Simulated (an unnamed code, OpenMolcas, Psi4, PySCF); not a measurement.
# How long does CCSD(T) take for C3H3N?

C3H3N has 7 atoms, and is taken here with a charge of +1 and with spin multiplicity 2. A run at the CCSD(T)/def2-SVPD level (104 basis functions) finished in 2.2 min in the unnamed code, on 1 thread of an Arm Neoverse V2.

Neighbour distances: C–N 1.27 Å, C–C 1.20 to 1.43 Å, N–H 1.02 Å, C–H 1.07 to 1.09 Å. Single points, run with the unnamed code. Settings: def2-SVPD (104 functions); unrestricted. Hardware for each run: 1 thread of an Arm Neoverse V2.

| Method | Energy (hartree) | Correlation energy (hartree) | Wall time | Notes |
| --- | --- | --- | --- | --- |
| BLYP | −170.23311 | – | 23 s |  |
| PBE | −170.06975 | – | 14 s |  |
| r²SCAN | −170.17177 | – | 3.1 min |  |
| HF | −169.24503 | – | 23 s |  |
| B3LYP | −170.27737 | – | 33 s |  |
| HSE06 | −170.05707 | – | 50 s |  |
| PBE0 | −170.06584 | – | 39 s |  |
| PBE-QIDH | −169.98159 | – | 22 s | 4 frozen orbitals |
| MP2 | −169.74054 | −0.49551 | 15 s | 4 frozen orbitals |
| RPA@PBE | −170.05549 | −0.88458 | 34 s | 4 frozen orbitals |
| CCSD(T) | −169.81331 | −0.56828 | 2.2 min | 4 frozen orbitals |

No ratio to PBE is drawn for the higher levels, because of different settings or searches for a lower state. ⟨S²⟩ of the unrestricted determinant reaches 1.05, against 0.75 for a pure spin state. MP2 gives 87 % of the correlation energy of CCSD(T). The T1 diagnostic reaches 0.045, so coupled cluster is less dependable here than usual.

The geometry is the same as above. Single points, computed with Psi4 1.11. Settings: def2-SVPD (104 functions); unrestricted.

| Method | Energy (hartree) | Correlation energy (hartree) | Hardware | Notes |
| --- | --- | --- | --- | --- |
| PBE | −170.06975 | – | 1 thread, Intel Xeon 6975P-C (Granite Rapids) |  |
| r²SCAN | −170.17175 | – | 1 thread, Intel Xeon 6975P-C (Granite Rapids) |  |
| HF | −169.24503 | – | 1 thread, AMD EPYC 7R43 (Zen 3) |  |
| B3LYP | −170.27722 | – | 1 thread, Intel Xeon 6975P-C (Granite Rapids) |  |
| B2PLYP | −170.09957 | – | 1 thread, Intel Xeon Platinum 8259CL (Cascade Lake) | 4 frozen orbitals; density fitting for correlation |
| MP2 | −169.74054 | −0.49551 | 1 thread, AMD EPYC 7R43 (Zen 3) | 4 frozen orbitals |
| MP3 | −169.76801 | −0.52298 | 1 thread, Intel Xeon 6975P-C (Granite Rapids) | 4 frozen orbitals |
| CCSD | −169.78803 | −0.54301 | 1 thread, Intel Xeon 6975P-C (Granite Rapids) | 4 frozen orbitals |

⟨S²⟩ of the unrestricted determinant reaches 1.05, against 0.75 for a pure spin state. MP2 gives 91 % of the correlation energy of CCSD. The T1 diagnostic reaches 0.064, so coupled cluster is less dependable here than usual.

The geometry is the same as above. Single points, computed with PySCF 2.14.0. Settings: def2-SVPD (104 functions); unrestricted.

| Method | Energy (hartree) | Hardware | Notes |
| --- | --- | --- | --- |
| PBE | −170.06975 | 1 thread, Arm Neoverse V1 |  |
| M06-L | −170.25357 | 1 thread, AMD EPYC 7R43 (Zen 3) |  |
| B3LYP | −170.27722 | 1 thread, AMD EPYC 7R43 (Zen 3) |  |
| B2PLYP | −170.09028 | 1 thread, AMD EPYC 7R43 (Zen 3) | 4 frozen orbitals |

The geometry is the same as above. Single points, computed with OpenMolcas 26.06. Settings: def2-SVPD (104 functions); unrestricted. Hardware for each run: 1 thread of an Arm Neoverse V2.

| Method | Energy (hartree) |
| --- | --- |
| PBE | −170.06975 |
| r²SCAN | −170.17173 |
| HF | −169.24503 |
| PBE0 | −170.06584 |

⟨S²⟩ of the unrestricted determinant reaches 1.05, against 0.75 for a pure spin state.

The CCSD(T) run was launched with `dft run run.yaml --threads 1 --pin off --max-ram 3480MiB --events-out events.jsonl --progress --plain --runs-dir runs`.

Times are wall-clock times, each measured once on a shared host, where other jobs can slow it. The unnamed code was a development build of December 2026, and later builds may differ in speed. Unless noted, its times include a search for a lower state from other starts. Results belong to these settings; their convergence is not shown here.
